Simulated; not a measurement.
# ZrCl2F2: results and run times by method

ZrCl2F2 has 5 atoms, and is taken here with a charge of +1 and with spin multiplicity 2. A run at the PBE0-D4/def2-TZVP level (176 basis functions) took 11 s, on 4 threads of an Arm Neoverse V1, building on an earlier run. Every run below took under a minute.

Neighbour distances: Zr–Cl 2.34 Å, Zr–F 1.89 Å. Single points, run with an electronic-structure code. Settings: def2-TZVP (176 functions); unrestricted; no search from other starts; core potential; started from an earlier run. Hardware for each run: 4 threads of an Arm Neoverse V1.
- PBE-D4: 4.9 s; energy −1166.63809 hartree
- r²SCAN-D4: 16 s; energy −1167.05860 hartree
- PBE0-D4: 11 s; energy −1166.65762 hartree

No ratio to PBE-D4 is drawn for r²SCAN-D4 or PBE0-D4, because of a start from an earlier run.

The PBE0-D4 run was launched with `dft run in.yaml --threads 4 --pin off --events-out ev --progress --plain --max-ram 3916MiB`.

Each time is the wall time of a single run on a host shared with other jobs, which makes it rough. The times of the program are those of a development build of December 2026. Results belong to these settings; their convergence is not shown here.
